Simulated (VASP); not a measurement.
# US2 at 2 levels of theory: results, times and hardware

The system is a crystal of composition US2. A run at the r²SCAN level (6 atoms, 6×6×5 k mesh) took 10 min in VASP, with 8 MPI ranks on an Intel Xeon Platinum 8375C (Ice Lake).

Cell: 6 atoms, space group R3m, edges of 6.805, 6.805 and 5.759 Å, angles of 81.9°, 81.9° and 28.3°, 20.84 Å³ per atom. Single points with forces and stress, computed with VASP 6.6.1. Settings: plane waves to 800 eV with PAW (S, U); a 6×6×5 k mesh; no spin polarisation. Hardware for each run: 8 MPI ranks on an Intel Xeon Platinum 8375C (Ice Lake).

| Method | Gap (eV) | Pressure (GPa) | Largest force (eV/Å) | Wall time |
| --- | --- | --- | --- | --- |
| PBE | none | 24.2 | 2.133 | 3.1 min |
| r²SCAN | none | 24.6 | 2.126 | 10 min |

No cost ratio is given, since the runs differ in settings. The forces show that the atoms are well away from equilibrium. The time of r²SCAN includes a first step with PBE, which took 2.4 min.

Each step of the r²SCAN run was launched with `mpirun -np 8 vasp_std > vasp.out`.

Each time is the wall time of a single run on a shared host, where other jobs can slow it. Results belong to these settings; their convergence is not shown here.
